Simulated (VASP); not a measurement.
# Pb (Fm-3m) in VASP: settings compared

The runs below take Pb through single point, elastic constants, equation of state, band structure, with LDA, PBE, PBEsol.

All numbers are computed with VASP 6.6.1; they aren't measurements. Logs are shortened: lines on timing, memory, paths and dates and some standing lists are left out, and cuts for length are marked.

## (1) The cell of the first run

It takes space group Fm-3m (No. 225, cubic). Conventional cell: a = 4.950 Å, b = 4.950 Å, c = 4.950 Å, α = 90.00°, β = 90.00°, γ = 90.00°. Within 4.6 Å of Pb (site symmetry m-3m) lie 12 Pb at 3.50 Å.

## (2) Single point, LDA

POSCAR reads:

```
Pb
1.0
    0.0000000000      2.4750200000      2.4750200000
    2.4750200000      0.0000000000      2.4750200000
    2.4750200000      2.4750200000      0.0000000000
Pb
1
Direct
    0.0000000000      0.0000000000      0.0000000000
```

INCAR.step1 reads:

```
SYSTEM = Pb
ALGO = Normal ; EDIFF = 1E-6
ENCUT = 480 ; GGA = CA
GGA_COMPAT = .False. ; ISMEAR = 1
LASPH = .True. ; LCHARG = .True.
LREAL = .False. ; LWAVE = .False.
NBANDS = 21 ; NELM = 120
PREC = Accurate ; SIGMA = 0.1
```

KPOINTS.step1 reads:

```
k-points
0
Gamma
  10 10 10
```

INCAR.step2 reads:

```
SYSTEM = Pb
ALGO = Normal ; EDIFF = 1E-6
EMAX = 15.0643 ; EMIN = -6.9357
ENCUT = 480 ; GGA = CA
GGA_COMPAT = .False. ; ICHARG = 11
ISMEAR = -5 ; LASPH = .True.
LCHARG = .False. ; LORBIT = 11
LREAL = .False. ; LWAVE = .False.
NBANDS = 21 ; NEDOS = 4001
NELM = 120 ; PREC = Accurate
```

KPOINTS.step2 reads:

```
Automatic mesh
0
Gamma
  22 22 22
  0 0 0
```

Potentials or basis: VASP PAW LDA potentials, release 64 (Pb_d).

Started as:

```bash
> cat potpaw_LDA.64/Pb_d/POTCAR > POTCAR
> cp INCAR.step1 INCAR
> cp KPOINTS.step1 KPOINTS
> mpirun -np 1 vasp_std > vasp.out
> cp INCAR.step2 INCAR
> cp KPOINTS.step2 KPOINTS
> mpirun -np 1 vasp_std > vasp.out
```

OUTCAR:

```text
SYSTEM = Pb
   EDIFF = 1E-6
   EMIN = -6.9357
   ENCUT = 480
   GGA = CA
   ICHARG = 11
   ISMEAR = -5
   LASPH = .True.
   LORBIT = 11
   LREAL = .False.
   NELM = 120
   PREC = Accurate

 ion  position               nearest neighbor table
   1  0.000  0.000  0.000-

  LATTYP: Found a face centered cubic cell.
 ALAT       =     4.9500400000

  Lattice vectors:

 A1 = (   0.0000000000,   2.4750200000,   2.4750200000)
 A2 = (   2.4750200000,   0.0000000000,   2.4750200000)
 A3 = (   2.4750200000,   2.4750200000,   0.0000000000)

Analysis of symmetry for initial positions (statically):
[... 5 lines left out ...]
 face centered cubic supercell.

 Subroutine GETGRP returns: Found 48 space group operations
 (whereof 48 operations were pure point group operations)
 out of a pool of 48 trial point group operations.

The static configuration has the point symmetry O_h .

Analysis of symmetry for dynamics (positions and initial velocities):
[... 5 lines left out ...]
 face centered cubic supercell.

 Subroutine GETGRP returns: Found 48 space group operations
 (whereof 48 operations were pure point group operations)
 out of a pool of 48 trial point group operations.

The dynamic configuration has the point symmetry O_h .

 Subroutine INISYM returns: Found 48 space group operations
 (whereof 48 operations are pure point group operations),
 and found     1 'primitive' translations

----------------------------------------------------------------------------------------

                                     Primitive cell

  volume of cell :      30.3226

  direct lattice vectors                    reciprocal lattice vectors
     0.000000000  2.475020000  2.475020000    -0.202018570  0.202018570  0.202018570
     2.475020000  0.000000000  2.475020000     0.202018570 -0.202018570  0.202018570
     2.475020000  2.475020000  0.000000000     0.202018570  0.202018570 -0.202018570

  length of vectors
     3.500206851  3.500206851  3.500206851     0.349906427  0.349906427  0.349906427

  position of ions in fractional coordinates (direct lattice)
     0.000000000  0.000000000  0.000000000

  ion indices of the primitive-cell ions
   primitive index   ion index
                 1           1

----------------------------------------------------------------------------------------

 KPOINTS: Automatic mesh

[... 68 lines left out ...]
   NELM   =    120;   NELMIN=  2; NELMDL=  0     # of ELM steps
   EDIFF  = 0.1E-05   stopping-criterion for ELM
   LREAL  =      F    real-space projection
   EDIFFG = 0.1E-04   stopping-criterion for IOM
   NSW    =      0    number of steps for IOM
   IBRION =     -1    ionic relax: 0-MD 1-quasi-New 2-CG
   NFREE  =      0    steps in history (QN), initial steepest desc. (CG)
   ISIF   =      2    stress and relaxation
   ISYM   =      2    0-nonsym 1-usesym 2-fastsym
   POTIM  = 0.5000    time-step for ionic-motion
   TEBEG  =    0.0;   TEEND  =   0.0 temperature during run

   SCALEE = 1.0000    scale energy and forces
   PSTRESS=    0.0 pullay stress
   NELECT =      14.0000    total number of electrons
   NUPDOWN=      -1.0000    fix difference up-down
   EMIN   =  -6.94;   EMAX   = 15.06  energy-range for DOS
   EFERMI =   0.00;   METHOD = LEGACY
   ISMEAR =    -5;   SIGMA  =   0.20  broadening in eV -4-tet -1-fermi 0-gaus
   EFERMI_NEDOS =   21; number of points for ismear=-14 and -15
   IALGO  =     38    algorithm
   IMIX   =      4    mixing-type and parameters
     AMIX     =   0.40;   BMIX     =  1.00
     AMIX_MAG =   1.60;   BMIX_MAG =  1.00
  volume/ion in A,a.u.               =      30.32       204.63
  Fermi-wavevector in a.u.,A,eV,Ry     =   1.265306  2.391081 21.782907  1.600999
  Thomas-Fermi vector in A             =   2.398566
   LORBIT       =     11    0 simple, 1 ext, 2 COOP (PROOUT), +10 PAW based schemes
   GGA     = CA    functional components
   LHFCALC =     F    Hartree Fock is set to
   AEXX    =    0.0000 exact exchange contribution
   IVDW    =     0    specifies the selected vdW correction
   LEPSILON=     F    determine dielectric tensor
   LRPA    =     F    only Hartree local field effects (RPA)

   CSHIFT  =0.1000    complex shift for real part using Kramers Kronig

   OMEGAMAX=  -1.0    maximum frequency
 non-spin polarized calculation
 Fermi weights with tetrahedron method with Bloechl corrections
  energy-cutoff  :      480.00
  volume of cell :       30.32
 maximum number of plane-waves:       745
 NGX is ok and might be reduce to    28

 number of electron      13.9999999 magnetization

 Free energy of the ion-electron system (eV)
  ---------------------------------------------------
  ext. energy  EPLUGINS =         0.00000000
  ---------------------------------------------------
  free energy    TOTEN  =        -4.24695843 eV

  energy without entropy =       -4.24695843  energy(sigma->0) =       -4.24695843

 E-fermi :   7.0427     XC(G=0): -10.4562

 val. band max:        7.0850501167   @ k =   0.4091   0.2727   0.1364
 cond. band min:       6.9434369577   @ k =  -0.2273   0.3182   0.0909
 fundamental gap:     -0.1416131590
 Fermi energy:         7.0426511835

 k-point     1 :       0.0000    0.0000    0.0000
  band No.  band energies     occupation
      1     -10.0082      2.00000
      2     -10.0082      2.00000
      3     -10.0082      2.00000
      4      -9.8650      2.00000
      5      -9.8650      2.00000
      6      -4.7602      2.00000
[... 505 lines left out ...]
      6      -1.2041      2.00000
[... 11 lines left out ...]
     18      30.4682      0.00000
     19      30.9009      0.00000

 [... further k-points ...]

 [bands above 19 left out]

------------------------ aborting loop because EDIFF is reached ----------------------------------------

  FORCE on cell =-STRESS in cart. coord.  units (eV):
  Direction    XX          YY          ZZ          XY          YZ          ZX
  --------------------------------------------------------------------------------------
  -------------------------------------------------------------------------------------
  Total       -0.2376745     -0.2376745     -0.2376745     -0.0000000     -0.0000000     -0.0000000
  in kB      -12.5581892    -12.5581892    -12.5581892     -0.0000000     -0.0000000     -0.0000000
  external PRESSURE =     -12.5581892 kB  Pullay stress =       0.0000000 kB

 VOLUME and BASIS-vectors are now :
 -----------------------------------------------------------------------------
  energy-cutoff  :      480.00
  volume of cell :       30.32
      direct lattice vectors                 reciprocal lattice vectors
     0.000000000  2.475020000  2.475020000    -0.202018570  0.202018570  0.202018570
     2.475020000  0.000000000  2.475020000     0.202018570 -0.202018570  0.202018570
     2.475020000  2.475020000  0.000000000     0.202018570  0.202018570 -0.202018570

 POSITION                                       TOTAL-FORCE (eV/Angst)
 -----------------------------------------------------------------------------------
      0.00000      0.00000      0.00000         0.000000     -0.000000      0.000000
 -----------------------------------------------------------------------------------
    total drift:                               -0.000000     -0.000000     -0.000000

  FREE ENERGIE OF THE ION-ELECTRON SYSTEM (eV)
  ---------------------------------------------------
  free  energy   TOTEN  =        -4.2469584311 eV

  energy  without entropy=       -4.2469584311  energy(sigma->0) =       -4.24695843

 total charge

# of ion       s       p       d       tot
------------------------------------------
    1        1.404   0.753   9.806  11.962
```

OUTCAR.step1:

```text
SYSTEM = Pb
   EDIFF = 1E-6
   ENCUT = 480
   GGA = CA
   ISMEAR = 1
   LASPH = .True.
[... 754 lines left out ...]
 -----------------------------------------------------------------------------------
      0.00000      0.00000      0.00000         0.000000      0.000000     -0.000000
 -----------------------------------------------------------------------------------
    total drift:                               -0.000000     -0.000000     -0.000000

  FREE ENERGIE OF THE ION-ELECTRON SYSTEM (eV)
  ---------------------------------------------------
  free  energy   TOTEN  =        -4.2445420913 eV

  energy  without entropy=       -4.2431604848  energy(sigma->0) =       -4.24408156
```

OSZICAR.step1:

```text
N       E                     dE             d eps       ncg     rms          rms(c)
DAV:   1     0.127184746382E+03    0.12718E+03   -0.58631E+03  2072   0.745E+02
DAV:   2     0.475129935023E+01   -0.12243E+03   -0.11221E+03  2096   0.251E+02
DAV:   3    -0.406105533535E+01   -0.88124E+01   -0.87347E+01  2380   0.614E+01
DAV:   4    -0.425511857962E+01   -0.19406E+00   -0.19395E+00  2320   0.878E+00
DAV:   5    -0.426024360351E+01   -0.51250E-02   -0.51247E-02  2550   0.151E+00    0.553E-01
DAV:   6    -0.424797673954E+01    0.12267E-01   -0.10153E-02  2658   0.136E+00    0.266E-01
DAV:   7    -0.424479121006E+01    0.31855E-02   -0.38375E-03  2705   0.761E-01    0.861E-02
DAV:   8    -0.424454150904E+01    0.24970E-03   -0.32762E-04  2782   0.196E-01    0.793E-03
DAV:   9    -0.424454209128E+01   -0.58224E-06   -0.52359E-06  2959   0.230E-02
   1 F= -.42445421E+01 E0= -.42440816E+01  d E =-.138161E-02
```

It took 90 s on 1 thread of Intel Xeon Platinum 8488C (Sapphire Rapids), shared host; peak memory 0.25 GiB.

Results:

| Item | Value |
| --- | --- |
| Valence electrons inside the program's atomic spheres | Pb 11.96 |
| Density of states at the Fermi level | 0.50 states/eV/atom |

Caveat: spin-orbit coupling is left out, which moves the levels of the heavy elements; tetrahedron occupations give inexact forces and stress in metals.

## (3) Elastic constants, PBE

INCAR reads:

```
PREC = Accurate
ENCUT = 600
EDIFF = 1E-8
ISMEAR = -1
SIGMA = 0.05
LREAL = False
LASPH = True
NELM = 100
ALGO = Fast
ISIF = 3
LWAVE = False
LCHARG = False
GGA = PE
IBRION = 6
NFREE = 2
POTIM = 0.015
NSW = 1
```

KPOINTS reads:

```
Automatic mesh
0
Gamma
  7 7 7
```

POSCAR is that of step 2.

Potentials or basis: VASP PAW PBE potentials, release 64 (Pb_d).

Started as:

```bash
> cat potpaw_PBE.64/Pb_d/POTCAR > POTCAR
> mpirun -np 1 vasp_std > vasp.out
```

Run time: 3.7 min. Hardware: 1 thread of Intel Xeon Platinum 8488C (Sapphire Rapids), shared host; peak memory 0.21 GiB.

It converged, with:

```yaml
Elastic_constants_C11_C12_C44: 68, 47, 31 GPa
Voigt_bulk_modulus: 54 GPa
```

Elastic tensor in Voigt notation (GPa, in the Cartesian axes of the cell as first typed):
```
68 47 47  0  0  0
47 68 47  0  0  0
47 47 68  0  0  0
 0  0  0 31  0  0
 0  0  0  0 31  0
 0  0  0  0  0 31
```

Clamped-ion elastic tensor (GPa):
```
68 47 47  0  0  0
47 68 47  0  0  0
47 47 68  0  0  0
 0  0  0 31  0  0
 0  0  0  0 31  0
 0  0  0  0  0 31
```

Note on the elastic constants: the cell is under a pressure of 2.9 GPa, the mean of the first three numbers on the first "in kB" line of OUTCAR. That line isn't among those quoted here. By convention, VASP's IBRION = 6 tables give the curvature of the energy in logarithmic strain, while the moduli and stability follow from the slopes of stress against strain. In a stressed cell the two differ by the pressure in the nine constants of the upper-left block (C11, C12, …, C33). So 2.9 GPa was added to those nine, and the others, such as C44, are unchanged. That makes C11 68 GPa in place of 65, and the Voigt bulk modulus 54 GPa in place of 51.

Caveat: the cell is under stress, which shifts elastic constants; spin-orbit coupling is left out, which moves the levels of the heavy elements.

## (4) Elastic constants, PBEsol

INCAR reads:

```
  ALGO = Normal
  EDIFF = 1E-8
  ENCUT = 600
  GGA = PS
  IBRION = 6
  ISIF = 3
  ISMEAR = -1
  LASPH = T
  LCHARG = F
  LREAL = F
  LWAVE = F
  NELM = 80
  NFREE = 2
  NSW = 1
  POTIM = 0.015
  PREC = Accurate
  SIGMA = 0.05
```

KPOINTS reads:

```
k-points
0
Gamma
  7 7 7
```

POSCAR is that of step 3.

Potentials or basis: VASP PAW PBE potentials, release 64 (Pb_d).

Started as:

```bash
> cat potpaw_PBE.64/Pb_d/POTCAR > POTCAR
> mpirun -np 1 vasp_std > vasp.out
```

OUTCAR:

```text
EDIFF = 1E-8
   ENCUT = 600
   GGA = PS
   IBRION = 6
   ISIF = 3
   ISMEAR = -1
   LASPH = T
   LREAL = F
   NELM = 80
   NFREE = 2
   NSW = 1
   POTIM = 0.015
   PREC = Accurate

 ion  position               nearest neighbor table
   1  0.000  0.000  0.000-

  LATTYP: Found a face centered cubic cell.
[... 704 lines left out ...]
             X         Y         Z           dx          dy          dz
      0.000000  0.000000  0.000000     0.707107   -0.707107    0.000000

   2 f/i=    0.000000 THz     0.000000 2PiTHz    0.000000 cm-1     0.000000 meV
             X         Y         Z           dx          dy          dz
      0.000000  0.000000  0.000000    -0.707107   -0.707107    0.000000

   3 f/i=    0.000000 THz     0.000000 2PiTHz    0.000000 cm-1     0.000000 meV
             X         Y         Z           dx          dy          dz
      0.000000  0.000000  0.000000     0.000000    0.000000    1.000000

--------------------------------------------------------------------------------------------------------

 ELASTIC MODULI CONTR FROM IONIC RELAXATION (kBar)
 Direction    XX          YY          ZZ          XY          YZ          ZX
 --------------------------------------------------------------------------------
 XX           0.0000      0.0000      0.0000      0.0000      0.0000      0.0000
 YY           0.0000      0.0000      0.0000      0.0000      0.0000      0.0000
 ZZ           0.0000      0.0000      0.0000      0.0000      0.0000      0.0000
 XY           0.0000      0.0000      0.0000      0.0000      0.0000      0.0000
 YZ           0.0000      0.0000      0.0000      0.0000      0.0000      0.0000
 ZX           0.0000      0.0000      0.0000      0.0000      0.0000      0.0000
 --------------------------------------------------------------------------------

 TOTAL ELASTIC MODULI (kBar)
 Direction    XX          YY          ZZ          XY          YZ          ZX
 --------------------------------------------------------------------------------
 XX         613.1692    412.1268    412.1268      0.0000     -0.0000     -0.0000
 YY         412.1268    613.1692    412.1268      0.0000      0.0000      0.0000
 ZZ         412.1268    412.1268    613.1692     -0.0000      0.0000     -0.0000
 XY           0.0000      0.0000     -0.0000    291.1618      0.0000      0.0000
 YZ          -0.0000      0.0000      0.0000      0.0000    291.1618      0.0000
 ZX          -0.0000      0.0000     -0.0000      0.0000      0.0000    291.1618
 --------------------------------------------------------------------------------
```

OSZICAR:

```text
N       E                     dE             d eps       ncg     rms          rms(c)
DAV:   1     0.103361326034E+03    0.10336E+03   -0.79691E+03   440   0.164E+03
DAV:   2     0.419194581399E+00   -0.10294E+03   -0.10077E+03   458   0.334E+02
DAV:   3    -0.393310078170E+01   -0.43523E+01   -0.43292E+01   538   0.806E+01
[... 177 lines left out ...]
DAV:   5    -0.401125774425E+01    0.73663E-05   -0.21868E-05   518   0.892E-02    0.476E-03
DAV:   6    -0.401125689106E+01    0.85319E-06   -0.28609E-06   524   0.328E-02    0.903E-04
DAV:   7    -0.401125680659E+01    0.84468E-07   -0.13573E-07   552   0.696E-03    0.106E-04
DAV:   8    -0.401125678848E+01    0.18114E-07   -0.30311E-09   250   0.780E-04    0.151E-05
DAV:   9    -0.401125678282E+01    0.56625E-08   -0.75709E-10   238   0.429E-04
  15 F= -.40112568E+01 E0= -.40095681E+01  d E =-.337744E-02
```

It took 2.9 min on 1 thread of Intel Xeon Platinum 8488C (Sapphire Rapids), shared host; peak memory 0.22 GiB.

Results:

```yaml
Elastic_constants_C11_C12_C44: 61, 41, 29 GPa
Voigt_bulk_modulus: 48 GPa
```

Elastic tensor in Voigt notation (GPa, in the Cartesian axes of the cell as first typed):
```
61 41 41  0  0  0
41 61 41  0  0  0
41 41 61  0  0  0
 0  0  0 29  0  0
 0  0  0  0 29  0
 0  0  0  0  0 29
```

Clamped-ion elastic tensor (GPa):
```
61 41 41  0  0  0
41 61 41  0  0  0
41 41 61  0  0  0
 0  0  0 29  0  0
 0  0  0  0 29  0
 0  0  0  0  0 29
```

Caveat: the PAW data sets were made with another functional, which shifts forces and pressure a little; spin-orbit coupling is left out, which moves the levels of the heavy elements.

## (5) Equation of state, PBE

POSCAR.step1 reads:

```
Pb
1.0
    0.0000000000      2.3984233492      2.3984233492
    2.3984233492      0.0000000000      2.3984233492
    2.3984233492      2.3984233492      0.0000000000
Pb
1
Direct
    0.0000000000      0.0000000000      0.0000000000
```

POSCAR.step2 reads:

```
Pb
1.0
    0.0000000000      2.4244952108      2.4244952108
    2.4244952108      0.0000000000      2.4244952108
    2.4244952108      2.4244952108      0.0000000000
Pb
1
Direct
    0.0000000000      0.0000000000      0.0000000000
```

POSCAR.step3 reads:

```
Pb
1.0
    0.0000000000      2.4500180886      2.4500180886
    2.4500180886      0.0000000000      2.4500180886
    2.4500180886      2.4500180886      0.0000000000
Pb
1
Direct
    0.0000000000      0.0000000000      0.0000000000
```

POSCAR.step4 reads:

```
Pb
1.0
    0.0000000000      2.4750200000      2.4750200000
    2.4750200000      0.0000000000      2.4750200000
    2.4750200000      2.4750200000      0.0000000000
Pb
1
Direct
    0.0000000000      0.0000000000      0.0000000000
```

POSCAR.step5 reads:

```
Pb
1.0
    0.0000000000      2.4995267423      2.4995267423
    2.4995267423      0.0000000000      2.4995267423
    2.4995267423      2.4995267423      0.0000000000
Pb
1
Direct
    0.0000000000      0.0000000000      0.0000000000
```

POSCAR.step6 reads:

```
Pb
1.0
    0.0000000000      2.5235621278      2.5235621278
    2.5235621278      0.0000000000      2.5235621278
    2.5235621278      2.5235621278      0.0000000000
Pb
1
Direct
    0.0000000000      0.0000000000      0.0000000000
```

POSCAR.step7 reads:

```
Pb
1.0
    0.0000000000      2.5471481876      2.5471481876
    2.5471481876      0.0000000000      2.5471481876
    2.5471481876      2.5471481876      0.0000000000
Pb
1
Direct
    0.0000000000      0.0000000000      0.0000000000
```

INCAR reads:

```
SYSTEM = Pb
GGA = PE
ISMEAR = 1
SIGMA = 0.05
LWAVE = .False.
LCHARG = .False.
ISIF = 2
NSW = 0
PREC = Accurate
LASPH = .True.
LREAL = .False.
ALGO = Normal
EDIFF = 1E-7
NELM = 120
GGA_COMPAT = .False.
ENCUT = 620
KPAR = 2
```

KPOINTS reads:

```
Automatic mesh
0
Gamma
  15 15 15
  0 0 0
```

Started as:

```bash
> cat potpaw_PBE.64/Pb_d/POTCAR > POTCAR
> cp POSCAR.step1 POSCAR
> mpirun -np 2 vasp_std > vasp.out
> cp POSCAR.step2 POSCAR
> mpirun -np 2 vasp_std > vasp.out
> cp POSCAR.step3 POSCAR
> mpirun -np 2 vasp_std > vasp.out
> cp POSCAR.step4 POSCAR
> mpirun -np 2 vasp_std > vasp.out
> cp POSCAR.step5 POSCAR
> mpirun -np 2 vasp_std > vasp.out
> cp POSCAR.step6 POSCAR
> mpirun -np 2 vasp_std > vasp.out
> cp POSCAR.step7 POSCAR
> mpirun -np 2 vasp_std > vasp.out
```

Run time: 1.7 min. Hardware: 2 MPI ranks of Intel Xeon Platinum 8488C (Sapphire Rapids), shared host; peak memory 0.19 GiB.

Results (log left out):

```yaml
Equilibrium_volume: 32.06 Å³/atom
Bulk_modulus: 36 GPa
Pressure_derivative_of_the_bulk_modulus: "5.6 (rough: it moves with the points fitted)"
```

Energy against volume, from the lowest point:
| volume (Å³/atom) | energy (meV/atom) |
| --- | --- |
| 27.594 | 98.51 |
| 28.503 | 58.18 |
| 29.413 | 30.19 |
| 30.323 | 12.55 |
| 31.232 | 2.92 |
| 32.142 | 0.00 |
| 33.052 | 3.64 |

Caveat: spin-orbit coupling is left out, which moves the levels of the heavy elements. Zero-point motion and thermal expansion aren't in these numbers.

(Continued in part 2 of 2.)
